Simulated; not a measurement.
C3H8BNO at 2 levels of theory: results, times and hardware

C3H8BNO has 14 atoms, and is taken here as neutral and with spin multiplicity 3, which need not be its ground state. A run at the HSE06-D3(BJ)/6-31++G** level (156 basis functions) needed 18 s, on 4 threads of an Intel Xeon Platinum 8488C (Sapphire Rapids). Every run below took under a minute.

Neighbour distances include: C–O 1.41 to 1.42 Å, C–N 1.50 Å, B–N 1.61 Å, C–C 1.46 to 1.49 Å. Single points, run with an electronic-structure code. Settings: 6-31++G** (156 functions). Each one ran with 4 threads of an Intel Xeon Platinum 8488C (Sapphire Rapids).

Method        Energy (hartree)  Dipole (D)  Wall time  Notes
HSE06-D3(BJ)  −273.37464        3.68        18 s       restricted open-shell; also forces
ωB97X         −273.61721        –           13 s       unrestricted

No ratio is drawn from the two times, since the runs differ in settings.

The HSE06-D3(BJ) run was launched with:
    dft run in.yaml --threads 4 --pin off --events-out ev --progress --plain --max-ram 10444MiB

Times are wall-clock times, each measured once on a shared host, where other jobs can slow it. The program was a development build of December 2026, and later builds may differ in speed. Unless noted, its times include a search for a lower state from other starts. The results hold for the settings shown, and need not be converged.
